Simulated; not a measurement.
What LDA and CCSD(T) cost for C2H7NbO2

C2H7NbO2 (SMILES [CH3][Nb]([CH3])(=[O])[OH]) has 12 atoms, and is taken here as neutral and with spin multiplicity 1. A run at the CCSD(T)/def2-TZVPP level (278 basis functions) needed 3.0 min, on 8 threads of an AMD EPYC 7B13 (Zen 3). Every run below took under five minutes.

Neighbour distances: Nb–O 1.69 to 1.90 Å, Nb–C 2.15 Å, O–H 0.96 Å, C–H 1.09 to 1.10 Å. Single points, run with an electronic-structure code. Settings: core potential. Hardware for each run: 8 threads of an AMD EPYC 7B13 (Zen 3).

Method      Basis                       Energy (hartree)  Correlation energy (hartree)  HOMO–LUMO gap (eV)  Dipole (D)  Wall time  Notes
LDA         def2-TZVPP (278 functions)  −286.12926        –                             3.84                –           1.0 s
revPBE-D4   def2-TZVPP (278 functions)  −288.08659        –                             3.97                –           1.4 s
B97M-V      def2-TZVPP (278 functions)  −288.04239        –                             4.52                –           4.6 s
r²SCAN-D4   def2-TZVPP (278 functions)  −287.99267        –                             4.41                3.76        2.7 s      also forces
HSE06-D4    def2-TZVPP (278 functions)  −287.79055        –                             5.44                –           2.0 s
PBE0-D4     def2-TZVPP (278 functions)  −287.80361        –                             6.23                –           1.9 s
r²SCAN0-D4  def2-TZVPP (278 functions)  −287.89972        –                             6.54                –           2.8 s
B2PLYP      def2-TZVPP (278 functions)  −287.82183        –                             –                   –           4.2 s      4 frozen orbitals
MP2         def2-QZVPP (519 functions)  −287.54216        −1.43164                      –                   –           19 s       4 frozen orbitals
RPA@PBE     def2-TZVPP (278 functions)  −288.02953        −2.01394                      –                   –           4.1 s      4 frozen orbitals
CCSD(T)     def2-TZVPP (278 functions)  −287.47871        −1.38362                      –                   –           3.0 min    4 frozen orbitals

With matching settings and hardware, B2PLYP/def2-TZVPP took about 4.2 times as long as LDA/def2-TZVPP, RPA@PBE/def2-TZVPP about 4.1 times and CCSD(T)/def2-TZVPP about 180 times. No ratio to LDA/def2-TZVPP is drawn for r²SCAN-D4/def2-TZVPP or MP2/def2-QZVPP, since the runs differ in settings.

The CCSD(T)/def2-TZVPP run was launched with:
    dft run in.yaml --threads 8 --pin off --events-out ev --progress --plain --max-ram 18278MiB

Times are wall-clock times, each measured once on a shared host, where other jobs can slow it. The program was a development build of December 2026, and later builds may differ in speed. Unless noted, its times include a search for a lower state from other starts. The results hold for the settings shown, and need not be converged.
